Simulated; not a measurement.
Be10: results and run times by method

Be10 has 10 atoms, and is taken here with a charge of +1 and with spin multiplicity 2. A run at the MP2/def2-TZVP level (190 basis functions) finished in 4.6 s, on 4 threads of an Arm Neoverse V2, building on an earlier run. Every run below took under a minute.

Neighbour distances: Be–Be 2.10 to 2.24 Å. Single points, computed with an electronic-structure code. Settings: def2-TZVP (190 functions); unrestricted; no search from other starts; started from an earlier run. Hardware for each run: 4 threads of an Arm Neoverse V2.

Method    Energy (hartree)  Correlation energy (hartree)  Wall time  Notes
BLYP      −146.99955        –                             4.5 s
PBE       −146.81829        –                             4.6 s      also forces
r²SCAN    −147.02419        –                             10 s
HF        −145.92540        –                             6.0 s
PBE0      −146.85868        –                             8.5 s
PBE-QIDH  −146.86975        –                             13 s       no frozen orbitals
MP2       −146.65580        −0.73040                      4.6 s      no frozen orbitals

No ratio to PBE is drawn for the higher levels, since the runs differ in settings. ⟨S²⟩ of the unrestricted determinant reaches 1.94, against 0.75 for a pure spin state.

The MP2 run was launched with:
    dft run in.yaml --threads 4 --pin off --events-out ev --progress --plain --max-ram 4787MiB

Each time is the wall time of a single run on a shared host, where other jobs can slow it. The times of the program are those of a development build of December 2026. The results hold for the settings shown, and need not be converged.
